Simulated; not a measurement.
# GeNOI at 2 levels of theory: results, times and hardware

GeNOI (SMILES [O-][N+]#[Ge][I]) has 4 atoms, and is taken here as neutral and with spin multiplicity 3, which need not be its ground state. A run at the PBE0/def2-TZVPD level (190 basis functions) finished in 45 s, on 2 threads of an AMD EPYC (Zen 3). Every run below took under a minute.

Neighbour distances: Ge–I 2.55 Å, Ge–N 1.94 Å, N–O 1.19 Å. Single point with forces, computed with an electronic-structure code. Settings: def2-TZVPD (190 functions); unrestricted; core potential. PBE0 took 45 s on 2 threads of an AMD EPYC (Zen 3). Result: energy −2504.31987 hartree, dipole 1.59 D.

Another geometry was used too. Neighbour distances: Ge–I 2.54 Å, Ge–N 1.73 Å, N–O 1.21 Å. Single point, computed with an electronic-structure code. Settings: def2-SVP (86 functions); unrestricted; no search from other starts; core potential. r²SCAN-D4 took 6.9 s on 2 threads of an AMD EPYC (Zen 3). Result: energy −2504.31730 hartree.

The PBE0/def2-TZVPD run was launched with `dft run input.yaml --threads 2 --pin off --max-ram 4350MiB --events-out events.jsonl --progress --plain --runs-dir runs`.

Each time is the wall time of a single run on a host shared with other jobs, which makes it rough. The times of the program are those of a development build of December 2026. Unless noted, its times include a search for a lower state from other starts. The results hold for the settings shown, and need not be converged.
